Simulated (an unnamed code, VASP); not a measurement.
# How long does r²SCAN take for RbFeCl3?

The system is a crystal of composition RbFeCl3. A run at the r²SCAN level (5 atoms, 6×6×6 k mesh) needed 23 min in VASP, with 1 MPI rank on an Intel Xeon.

Cell: 5 atoms, space group Pm-3m, edges of 4.930 Å, angles of 90°, 23.97 Å³ per atom. Single points with populations, computed with VASP 6.6.1. Settings: a 6×6×6 k mesh; spin-polarised.
- PBE (plane waves to 600 eV with PAW (Cl, Fe, Rb_sv)): 84 s with 1 MPI rank on an Intel Xeon Platinum 8559C (Emerald Rapids); no gap, pressure 1.3 GPa, net moment 4.00 μB
- PBEsol-D4+U (plane waves to 520 eV with PAW (Cl, Fe, Rb_sv); U = 6 eV on Fe): 78 s with 1 MPI rank on an AMD EPYC 9R45 (Zen 5); no gap, pressure −0.6 GPa, net moment 4.00 μB
- r²SCAN (plane waves to 660 eV with PAW (Cl, Fe, Rb_sv); also fields on a grid): 23 min with 1 MPI rank on an Intel Xeon; no gap, pressure 0.5 GPa, net moment 4.00 μB

No ratio to PBE is drawn for r²SCAN, since the runs differ in hardware and settings. The time of r²SCAN includes a first step with PBE, which took 7.4 min.

Starting cell: 5 atoms, space group Pm-3m, edges of 5.115 Å, angles of 90°, 26.77 Å³ per atom. Relaxation of cell and atoms, run with the unnamed code. Further output: fields on a grid. Settings: plane waves to 500 eV with PAW; a 4×4×4 k mesh; spin-polarised; r²SCAN. Result: relaxed volume 24.18 Å³/atom, no gap, net moment 4.00 μB.

Each step of the r²SCAN (VASP) run was launched with `mpirun -np 1 vasp_std > vasp.out`.

Times are wall-clock times, each measured once on a shared host, where other jobs can slow it. The unnamed code was a development build of December 2026. Results belong to these settings; their convergence is not shown here.
